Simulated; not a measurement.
# The cost of calculations on Na2H2S2

Na2H2S2 has 6 atoms, and is taken here as neutral and with spin multiplicity 1. A run at the CCSD(T)/def2-TZVPP level (176 basis functions) needed 35 s, on 4 threads of an Arm Neoverse V1, building on an earlier run.

Neighbour distances: Na–S 2.65 Å, Na–Na 3.21 Å, S–H 1.35 Å. Single points, run with an electronic-structure code. Settings: no search from other starts; started from an earlier run. Hardware for each run: 4 threads of an Arm Neoverse V1.

| Method | Basis | Energy (hartree) | Correlation energy (hartree) | HOMO–LUMO gap (eV) | Dipole (D) | Wall time | Notes |
| --- | --- | --- | --- | --- | --- | --- | --- |
| BLYP-D4 | def2-TZVP (150 functions) | −1122.33651 | – | 3.12 | – | 1.4 s |  |
| PBE-D4 | def2-TZVP (150 functions) | −1121.75888 | – | 3.30 | – | 1.1 s |  |
| B97M-V | def2-TZVP (150 functions) | −1122.05403 | – | 3.66 | – | 5.5 s |  |
| r²SCAN-D4 | def2-TZVP (150 functions) | −1122.22215 | – | 4.08 | 0.01 | 3.1 s | also forces |
| HF | def2-TZVP (150 functions) | −1120.09826 | – | 8.91 | – | 0.80 s |  |
| CAM-B3LYP-D4 | def2-TZVP (150 functions) | −1122.34356 | – | 6.71 | – | 1.8 s |  |
| PBE0-D4 | def2-TZVP (150 functions) | −1121.85546 | – | 4.97 | – | 1.5 s |  |
| r²SCAN0-D4 | def2-TZVP (150 functions) | −1122.20014 | – | 5.46 | – | 3.3 s |  |
| PBE-QIDH | def2-TZVP (150 functions) | −1121.60582 | – | – | – | 2.7 s | 12 frozen orbitals |
| MP2 | def2-TZVP (150 functions) | −1120.80265 | −0.70436 | – | – | 1.1 s | 12 frozen orbitals |
| RPA@PBE | def2-TZVP (150 functions) | −1121.19740 | −1.13316 | – | – | 2.3 s | 12 frozen orbitals |
| CCSD(T) | def2-TZVPP (176 functions) | −1120.88787 | −0.78844 | – | – | 35 s | 12 frozen orbitals |

No ratio to PBE-D4/def2-TZVP is drawn for the higher levels, because of different settings or a start from an earlier run.

The CCSD(T)/def2-TZVPP run was launched with `dft run in.yaml --threads 4 --pin off --events-out ev --progress --plain --max-ram 3916MiB`.

Times are wall-clock times, each measured once on a shared host, where other jobs can slow it. The times of the program are those of a development build of December 2026. Results belong to these settings; their convergence is not shown here.
